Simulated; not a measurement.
# Timings for MoSO3: PBE, CCSD(T) and more

MoSO3 has 5 atoms, and is taken here with a charge of −2 and with spin multiplicity 1. A run at the CCSD(T)/def2-TZVPD level (206 basis functions) needed 2.2 min, on 4 threads of an Arm Neoverse V1, building on an earlier run. Every run below took under five minutes.

Neighbour distances: Mo–S 2.31 Å, Mo–O 1.76 Å. Single points, run with an electronic-structure code. Settings: no search from other starts. Hardware for each run: 4 threads of an Arm Neoverse V1.

| Method | Basis | Energy (hartree) | Correlation energy (hartree) | HOMO–LUMO gap (eV) | Wall time | Notes |
| --- | --- | --- | --- | --- | --- | --- |
| LDA | def2-TZVPD (206 functions) | −689.34859 | – | 2.44 | 1.1 s | core potential; started from an earlier run |
| PBE-D4 | def2-TZVPD (206 functions) | −692.05033 | – | 2.27 | 1.9 s | core potential; started from an earlier run |
| r²SCAN-D4 | def2-TZVPD (206 functions) | −692.30277 | – | 2.91 | 3.9 s | core potential; started from an earlier run |
| HF | STO-3G (51 functions) | −4550.32771 | – | 12.19 | 0.30 s |  |
| HSE06-D4 | def2-TZVPD (206 functions) | −691.96428 | – | 3.05 | 2.8 s | core potential; started from an earlier run |
| r²SCANh-D4 | def2-TZVPD (206 functions) | −692.24697 | – | 3.40 | 4.9 s | core potential; started from an earlier run |
| ωB97M-V | def2-TZVPD (206 functions) | −692.18773 | – | 6.20 | 8.0 s | core potential; started from an earlier run |
| B2PLYP | def2-TZVPD (206 functions) | −692.02645 | – | – | 4.8 s | 8 frozen orbitals; core potential; started from an earlier run |
| RPA@PBE | def2-TZVPD (206 functions) | −691.75971 | −2.05937 | – | 4.7 s | 8 frozen orbitals; core potential; started from an earlier run |
| CCSD(T) | def2-TZVPD (206 functions) | −691.27328 | −1.47770 | – | 2.2 min | 8 frozen orbitals; core potential; started from an earlier run |

No ratio to PBE-D4/def2-TZVPD is drawn for the higher levels, because of a start from an earlier run. The highest filled level lies above zero in at least one run, where the extra charge is then held only by the finite basis.

The CCSD(T)/def2-TZVPD run was launched with `dft run in.yaml --threads 4 --pin off --events-out ev --progress --plain --max-ram 3916MiB`.

Each time is the wall time of a single run on a host shared with other jobs, which makes it rough. The program was a development build of December 2026, and later builds may differ in speed. The results hold for the settings shown, and need not be converged.
